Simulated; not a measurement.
# Timings for ZnAlH2OBr: HF and ωB97M-V

ZnAlH2OBr has 6 atoms, and is taken here with a charge of −1 and with spin multiplicity 2. A run at the ωB97M-V/def2-TZVPP level (213 basis functions) needed 33 s, on 4 threads of an Arm Neoverse V2. Every run below took under a minute.

Neighbour distances include: Al–Br 2.28 Å, Zn–Al 2.90 Å, Al–O 1.69 Å, Al–H 1.57 Å. Single points, run with an electronic-structure code. Settings: unrestricted. Each run used 4 threads of an Arm Neoverse V2.

| Method | Basis | Energy (hartree) | Wall time | Notes |
| --- | --- | --- | --- | --- |
| HF | 6-31G (80 functions) | −4706.32251 | 3.0 s | scalar-relativistic |
| ωB97M-V | def2-TZVPP (213 functions) | −4672.30706 | 33 s |  |

No ratio is drawn from the two times, since the runs differ in settings.

The ωB97M-V/def2-TZVPP run was launched with `dft run in.yaml --threads 4 --pin off --events-out ev --progress --plain --max-ram 10444MiB`.

Each time is the wall time of a single run on a host shared with other jobs, which makes it rough. The times of the program are those of a development build of December 2026. Unless noted, its times include a search for a lower state from other starts. The results hold for the settings shown, and need not be converged.
